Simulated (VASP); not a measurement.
# The cost of calculations on HfWTe2S2

The system is an interface cell of composition HfWTe2S2. A run at the HSE06 level (6 atoms, 6×6×1 k mesh) needed 40 min in VASP, with 4 MPI ranks on an Intel Xeon Platinum 8488C (Sapphire Rapids).

Cell: 6 atoms, edges of 3.510, 3.510 and 24.720 Å, angles of 90°, 90° and 120°. Single points with forces and stress, run with VASP 6.6.1. Settings: plane waves to 400 eV with PAW (Hf_pv, S, Te, W_sv); no spin polarisation.

| Method | k mesh | Gap (eV) | Largest force (eV/Å) | Wall time | Hardware |
| --- | --- | --- | --- | --- | --- |
| PBEsol-D3(BJ) | 12×12×1 | none | 0.053 | 5.5 min | 1 MPI rank, Intel Xeon Platinum 8481C (Sapphire Rapids) |
| HSE06 | 6×6×1 | 0.07 | 0.362 | 40 min | 4 MPI ranks, Intel Xeon Platinum 8488C (Sapphire Rapids) |

No ratio is drawn from the two times, since the runs differ in hardware and settings. The time of HSE06 includes a first step with PBE, which took 35 s.

Each step of the HSE06 run was launched with `mpirun -np 4 vasp_std > vasp.out`.

Each time is the wall time of a single run on a shared host, where other jobs can slow it. Gaps lie between the cell's highest filled and lowest empty level on the k mesh. The results hold for the settings shown, and need not be converged.
